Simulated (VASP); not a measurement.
# Timings for RaHg: PBE and r²SCAN

The system is a crystal of composition RaHg. A run at the r²SCAN level (2 atoms, 8×8×8 k mesh) finished in 3.0 min in VASP, with 1 MPI rank on an AMD EPYC (Zen 5). Every run below took under five minutes.

Cell: 2 atoms, space group Pm-3m, edges of 4.330 Å, angles of 90°, 40.60 Å³ per atom. Single points, computed with VASP 6.6.1. Settings: no spin polarisation. Each one ran with 1 MPI rank on an AMD EPYC (Zen 5).

| Method | Basis | k mesh | Gap (eV) | Pressure (GPa) | Wall time |
| --- | --- | --- | --- | --- | --- |
| PBE | PAW (Hg, Ra_sv), 500 eV | 4×4×4 | none | 0.0 | 10 s |
| r²SCAN | PAW (Hg, Ra_sv), 550 eV | 8×8×8 | none | −0.6 | 3.0 min |

No cost ratio is given, since the runs differ in settings. The time of r²SCAN includes a first step with PBE, which took 33 s.

Each step of the r²SCAN run was launched with `mpirun -np 1 vasp_std > vasp.out`.

Each time is the wall time of a single run on a shared host, where other jobs can slow it. The results hold for the settings shown, and need not be converged.
